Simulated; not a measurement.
# C6H10S: results and run times by method

C6H10S (SMILES C1SCC2CC1C2) has 17 atoms, and is taken here as neutral and with spin multiplicity 1. A run at the CCSD(T)/def2-SVP level (152 basis functions) needed 32 s, on 4 threads of an Arm Neoverse V1. Every run below took under a minute.

Neighbour distances: C–S 1.83 Å, C–C 1.52 to 1.55 Å, C–H 1.10 Å. Single points, computed with an electronic-structure code. Each one ran with 4 threads of an Arm Neoverse V1.
- MP2 (def2-TZVPP, 368 functions; 11 frozen orbitals): 11 s; energy −631.81182 hartree, correlation energy −1.19264 hartree
- CCSD(T) (def2-SVP, 152 functions; 11 frozen orbitals): 32 s; energy −631.30841 hartree, correlation energy −1.07870 hartree

No ratio is drawn from the two times, since the runs differ in settings.

Another geometry was used too. Neighbour distances: C–S 1.83 Å, C–C 1.52 to 1.54 Å, C–H 1.09 Å. Single point, run with an electronic-structure code. Settings: def2-SVP (152 functions); no search from other starts. r²SCAN-D4 took 2.4 s on 4 threads of an Arm Neoverse V1. Result: energy −632.35569 hartree.

The CCSD(T)/def2-SVP run was launched with `dft run input.yaml --threads 4 --pin off --max-ram 7830MiB --events-out events.jsonl --progress --plain --runs-dir runs`.

Each time is the wall time of a single run on a shared host, where other jobs can slow it. The program was a development build of December 2026, and later builds may differ in speed. Unless noted, its times include a search for a lower state from other starts. The results hold for the settings shown, and need not be converged.
